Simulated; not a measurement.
# H2TeSO at 6 levels of theory: results, times and hardware

H2TeSO has 5 atoms, and is taken here as neutral and with spin multiplicity 1. A run at the CCSD(T)/def2-TZVPP level (151 basis functions) finished in 14 s, on 2 threads of an AMD EPYC 9B45 (Zen 5). Every run below took under a minute.

Neighbour distances: Te–S 2.81 Å, Te–O 2.15 Å, S–O 1.55 Å, S–H 1.36 to 1.39 Å. Single points, run with an electronic-structure code. Settings: def2-TZVPP (151 functions); core potential. Hardware for each run: 2 threads of an AMD EPYC 9B45 (Zen 5).

| Method | Energy (hartree) | Correlation energy (hartree) | HOMO–LUMO gap (eV) | Wall time | Notes |
| --- | --- | --- | --- | --- | --- |
| PBE-D4 | −742.35591 | – | – | 0.85 s |  |
| r²SCAN-D4 | −742.64129 | – | – | 1.4 s |  |
| B3LYP-D4 | −742.71519 | – | – | 0.85 s |  |
| PBE0-D4 | −742.39439 | – | 2.92 | 0.80 s |  |
| ωB97M-V | −742.52412 | – | – | 2.7 s |  |
| CCSD(T) | −741.41248 | −0.90750 | – | 14 s | 10 frozen orbitals |

At the same numerical settings on the same kind of machine, ωB97M-V took about 1.9 times as long as r²SCAN-D4, and CCSD(T) about 10 times. No ratio to r²SCAN-D4 is drawn for B3LYP-D4 or PBE0-D4, because of a very short run.

The CCSD(T) run was launched with `dft run in.yaml --threads 2 --pin off --events-out ev --progress --plain --max-ram 4352MiB`.

Each time is the wall time of a single run on a shared host, where other jobs can slow it. The times of the program are those of a development build of December 2026. Unless noted, its times include a search for a lower state from other starts. The results hold for the settings shown, and need not be converged.
